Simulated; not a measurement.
# How long does PBE0 take for CHBFSi?

CHBFSi has 5 atoms, and is taken here as neutral and with spin multiplicity 2. A geometry optimisation at the PBE0/STO-3G level (25 basis functions) took 35 s, on 1 thread of an Intel Xeon at 2.7 GHz.

Neighbour distances at the start: Si–C 1.71 Å, B–Si 1.87 Å, B–F 1.32 Å, Si–H 1.44 Å. Geometry optimisation, computed with an electronic-structure code. Settings: STO-3G (25 functions); unrestricted. PBE0 took 35 s on 1 thread of an Intel Xeon at 2.7 GHz. Result: energy −446.75307 hartree, dipole 1.79 D.

⟨S²⟩ of the unrestricted determinant reaches 1.21, against 0.75 for a pure spin state.

Neighbour distances at the start: Si–C 1.75 Å, B–Si 1.46 Å, B–F 1.30 Å, Si–H 1.42 Å. Geometry optimisation, computed with an electronic-structure code. Settings: def2-SVP (65 functions); unrestricted. PBE-D4 took 22 s on 2 threads of an Arm Neoverse V2. Result: energy −452.26857 hartree, dipole 0.22 D.

The PBE0/STO-3G run was launched with `dft run input.yaml --threads 1 --pin off --max-ram 2048MiB --backend cpu --events-out ev --progress --plain --runs-dir out`.

Times are wall-clock times, each measured once on a host shared with other jobs, which makes it rough. The program was a development build of December 2026, and later builds may differ in speed. Unless noted, its times include a search for a lower state from other starts. Results belong to these settings; their convergence is not shown here.
